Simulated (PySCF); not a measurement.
# C2H4BeF2 at 2 levels of theory: results, times and hardware

C2H4BeF2 (SMILES C=C.[F][Be][F]) has 9 atoms, and is taken here as neutral and with spin multiplicity 1. An NMR calculation at the PBE0/pcSseg-2 level (221 basis functions) needed 19 s in PySCF, on 1 thread of an Arm Neoverse V2. Every run below took under a minute.

Neighbour distances: Be–F 1.42 Å, C–C 1.34 Å, C–H 1.09 Å. No bond of normal length joins BeF2 and C2H4, which come within 2.29 Å. TDDFT calculation with polarisability, run with PySCF 2.14.0 (with in-house routines). Settings: def2-SVPD (130 functions); density fitting. CAM-B3LYP (6 singlets and 2 triplets) took 11 s on 1 thread of an Arm Neoverse V2. Result: lowest singlet excitation 7.19 eV, HOMO–LUMO gap 10.16 eV.

The geometry is the same as above. NMR calculation with field gradients, computed with PySCF 2.14.0 (with in-house routines). Settings: pcSseg-2 (221 functions); density fitting. PBE0 took 19 s on 1 thread of an Arm Neoverse V2. Result: mean C shielding 36.1 ppm, mean H shielding 24.51 ppm, HOMO–LUMO gap 7.59 eV.

Times are wall-clock times, each measured once on a shared host, where other jobs can slow it. The results hold for the settings shown, and need not be converged.
